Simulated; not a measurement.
What HF and r²SCAN cost for InAlOF2

InAlOF2 has 5 atoms, and is taken here as neutral and with spin multiplicity 1. A run at the r²SCAN-D4/def2-SVP level (86 basis functions) took 1.0 s, on 1 thread of an AMD EPYC 9R45 (Zen 5). Every run below took under ten seconds.

Neighbour distances: Al–F 1.78 Å, Al–O 1.57 Å. No bond of normal length joins AlOF2 and In, which come within 2.49 Å. Single points, computed with an electronic-structure code. Hardware for each run: 1 thread of an AMD EPYC 9R45 (Zen 5).

Method     Basis                    Energy (hartree)  HOMO–LUMO gap (eV)  Wall time  Notes
r²SCAN-D4  def2-SVP (86 functions)  −707.27506        1.35                1.0 s      no search from other starts; core potential
HF         STO-3G (51 functions)    −6191.78914       –                   0.44 s

No cost ratio is given, since the runs differ in settings.

The r²SCAN-D4/def2-SVP run was launched with:
    dft run input.yaml --threads 1 --pin off --max-ram 2610MiB --events-out events.jsonl --progress --plain --runs-dir runs

Times are wall-clock times, each measured once on a host shared with other jobs, which makes it rough. The times of the program are those of a development build of December 2026. Unless noted, its times include a search for a lower state from other starts. Results belong to these settings; their convergence is not shown here.
